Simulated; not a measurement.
Timings for C2H6NaO2: r²SCAN and PBE0

C2H6NaO2 has 11 atoms, and is taken here with a charge of +1 and with spin multiplicity 3, which need not be its ground state. A run at the PBE0/def2-TZVPD level (243 basis functions) finished in 8.7 s, on 2 threads of an Arm Neoverse V2. Every run below took under ten seconds.

Neighbour distances include: Na–O 2.17 to 2.22 Å, C–O 1.23 Å, C–C 1.48 Å, O–H 0.98 Å. Single point, run with an electronic-structure code. Settings: def2-TZVPD (243 functions); unrestricted. PBE0 took 8.7 s on 2 threads of an Arm Neoverse V2. Result: energy −392.01393 hartree.

Another geometry was used too. Neighbour distances include: Na–O 1.98 to 2.07 Å, C–O 1.22 Å, C–C 1.47 Å, O–H 0.97 Å. Single point, computed with an electronic-structure code. Settings: def2-SVP (101 functions); unrestricted; no search from other starts. r²SCAN-D4 took 2.7 s on 2 threads of an Arm Neoverse V2. Result: energy −391.88711 hartree.

The PBE0/def2-TZVPD run was launched with:
    dft run input.yaml --threads 2 --pin off --max-ram 4350MiB --events-out events.jsonl --progress --plain --runs-dir runs

Each time is the wall time of a single run on a shared host, where other jobs can slow it. The times of the program are those of a development build of December 2026. Unless noted, its times include a search for a lower state from other starts. The results hold for the settings shown, and need not be converged.
